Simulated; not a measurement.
# AgIn32O48: results and run times by method

The system is a supercell of composition AgIn32O48 with a charge of +1 per cell. A run at the HSE06 level (81 atoms, 1×1×1 k mesh) needed 2.5 min, on 8 threads of an Intel Xeon Platinum 8259CL (Cascade Lake), building on an earlier run. Every run below took under five minutes.

Cell: 81 atoms, edges of 10.289 Å, angles of 90°, 13.45 Å³ per atom. Single points with forces, run with an electronic-structure code. Settings: a 1×1×1 k mesh; no spin polarisation. Hardware for each run: 8 threads of an Intel Xeon Platinum 8259CL (Cascade Lake).

| Method | Basis | Gap (eV) | Largest force (eV/Å) | Wall time | Notes |
| --- | --- | --- | --- | --- | --- |
| PBE | PAW (an earlier set), 420 eV | 0.56 | 0.010 | 7.7 s | started from an earlier run |
| r²SCAN | PAW (an earlier set), 500 eV | 1.02 | 0.108 | 22 s |  |
| HSE06 | PAW (an earlier set), 420 eV | 2.01 | 0.195 | 2.5 min | started from an earlier run; also populations and analysis of states |

No ratio to PBE is drawn for r²SCAN or HSE06, since the runs differ in settings. From PBE to HSE06 the gap goes from 0.56 to 2.01 eV.

The HSE06 run was launched with `dft run input.yaml --threads 8 --pin off --max-ram 19783MiB --backend cpu --events-out ev --progress --plain --runs-dir out`.

Each time is the wall time of a single run on a host shared with other jobs, which makes it rough. The times of the program are those of a development build of December 2026. Gaps lie between the cell's highest filled and lowest empty level on the k mesh. The results hold for the settings shown, and need not be converged.
